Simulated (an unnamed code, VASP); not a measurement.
Ga5P5: results and run times by method

The system is a slab of composition Ga5P5. A run at the HSE06 level (10 atoms, 4×4×1 k mesh) needed 6.1 min in the unnamed code, on 4 threads of an Intel Xeon at 2.6 GHz (Ice Lake).

Cell: 10 atoms, edges of 5.439, 3.846 and 24.100 Å, angles of 90°. Single point, run with the unnamed code. Settings: plane waves to 420 eV with PAW (an earlier set); a 4×4×1 k mesh; no spin polarisation. HSE06 took 6.1 min on 4 threads of an Intel Xeon at 2.6 GHz (Ice Lake). Result: gap 1.58 eV.

Another structure of this composition, at the start: 10 atoms, edges of 5.450, 3.854 and 23.708 Å, angles of 90°. Relaxation of the atoms, run with VASP 6.6.1. Settings: plane waves to 520 eV with PAW (Ga_d, P); a 4×6×1 k mesh; no spin polarisation; PBEsol. Result: gap 0.88 eV.

The HSE06 run was launched with:
    dft run input.yaml --threads 4 --pin off --max-ram 7168MiB --backend cpu --events-out ev --progress --plain --runs-dir out

Times are wall-clock times, each measured once on a shared host, where other jobs can slow it. The times of the unnamed code are those of a development build of December 2026. Gaps lie between the cell's highest filled and lowest empty level on the k mesh. The results hold for the settings shown, and need not be converged.
